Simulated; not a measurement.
# In31O48: results and run times by method

The system is a supercell of composition In31O48 with a charge of −3 per cell. A run at the HSE06 level (79 atoms, 1×1×1 shifted k mesh) took 61 s, on one NVIDIA H100 GPU and 4 threads of an AMD EPYC 7R13 (Zen 3). Every run below took under five minutes.

Cell: 79 atoms, edges of 10.161 Å, angles of 90°, 13.28 Å³ per atom. Single points with forces, populations and analysis of states, computed with an electronic-structure code. Settings: a 1×1×1 shifted k mesh; no spin polarisation; symmetry off. Hardware for each run: one NVIDIA H100 GPU and 4 threads of an AMD EPYC 7R13 (Zen 3).

| Method | Basis | Gap (eV) | Largest force (eV/Å) | Wall time |
| --- | --- | --- | --- | --- |
| LDA | PAW, 420 eV | 1.70 | 0.284 | 4.1 s |
| PBE | PAW, 420 eV | 1.81 | 0.270 | 6.5 s |
| r²SCAN | PAW, 500 eV | 2.23 | 0.106 | 8.0 s |
| HSE06 | PAW, 420 eV | 3.24 | 0.336 | 61 s |
| PBE0 | PAW, 420 eV | 3.98 | 0.341 | 44 s |

No ratio to PBE is drawn for r²SCAN, HSE06 or PBE0, because of different settings or a GPU on a shared host. From PBE to HSE06 the gap goes from 1.81 to 3.24 eV.

The HSE06 run was launched with `dft run in.yaml --threads 4 --pin off --max-ram 61750MiB --runs-dir r --events-out ev --progress --plain --backend cuda --devices 0, --max-vram 37GiB`.

Times are wall-clock times, each measured once on a shared host, where other jobs can slow it. Other jobs may have used the GPU too. The program was a development build of December 2026, and later builds may differ in speed. Gaps lie between the cell's highest filled and lowest empty level on the k mesh. The results hold for the settings shown, and need not be converged.
